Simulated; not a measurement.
# CH8NPSSi at 12 levels of theory: results, times and hardware

CH8NPSSi (SMILES CN[SiH](P)S) has 13 atoms, and is taken here as neutral and with spin multiplicity 1. A run at the CCSD(T)/def2-TZVPP level (300 basis functions) needed 3.9 min, on 4 threads of an Arm Neoverse V2. Every run below took under five minutes.

Neighbour distances include: Si–S 2.15 Å, Si–P 2.25 Å, Si–N 1.71 Å, C–N 1.45 Å. Single points, run with an electronic-structure code. Each run used 4 threads of an Arm Neoverse V2.

| Method | Basis | Energy (hartree) | Correlation energy (hartree) | HOMO–LUMO gap (eV) | Dipole (D) | Wall time | Notes |
| --- | --- | --- | --- | --- | --- | --- | --- |
| LDA | def2-TZVPP (300 functions) | −1122.18949 | – | 4.81 | – | 1.6 s |  |
| revPBE-D4 | def2-TZVPP (300 functions) | −1126.64569 | – | 4.92 | – | 2.6 s |  |
| B97M-V | def2-TZVPP (300 functions) | −1126.57163 | – | 5.38 | – | 11 s |  |
| r²SCAN-D4 | def2-TZVPP (300 functions) | −1126.70745 | – | 5.45 | 1.76 | 6.0 s | also forces |
| HF | def2-TZVPP (300 functions) | −1124.30946 | – | – | 1.77 | 1.6 s | density fitting; also forces |
| BHLYP-D4 | def2-TZVPP (300 functions) | −1126.79199 | – | 9.06 | – | 4.1 s |  |
| HSE06-D4 | def2-TZVPP (300 functions) | −1126.31979 | – | 6.25 | – | 4.3 s |  |
| PBE0-D4 | def2-TZVPP (300 functions) | −1126.34715 | – | 7.02 | – | 3.9 s |  |
| PBE-QIDH | def2-TZVPP (300 functions) | −1126.06757 | – | – | – | 7.0 s | 17 frozen orbitals |
| MP2 | def2-QZVPP (564 functions) | −1125.25737 | −0.91271 | – | – | 27 s | 17 frozen orbitals |
| RPA@PBE | def2-TZVPP (300 functions) | −1125.70815 | −1.46462 | – | – | 6.0 s | 17 frozen orbitals |
| CCSD(T) | def2-TZVPP (300 functions) | −1125.26519 | −0.95546 | – | – | 3.9 min | 17 frozen orbitals |

With matching settings and hardware, PBE-QIDH/def2-TZVPP took about 4.5 times as long as LDA/def2-TZVPP, RPA@PBE/def2-TZVPP about 3.9 times and CCSD(T)/def2-TZVPP about 150 times. No ratio to LDA/def2-TZVPP is drawn for r²SCAN-D4/def2-TZVPP or MP2/def2-QZVPP, since the runs differ in settings.

The CCSD(T)/def2-TZVPP run was launched with `dft run in.yaml --threads 4 --pin off --events-out ev --progress --plain --max-ram 10444MiB`.

Each time is the wall time of a single run on a shared host, where other jobs can slow it. The times of the program are those of a development build of December 2026. Unless noted, its times include a search for a lower state from other starts. Results belong to these settings; their convergence is not shown here.
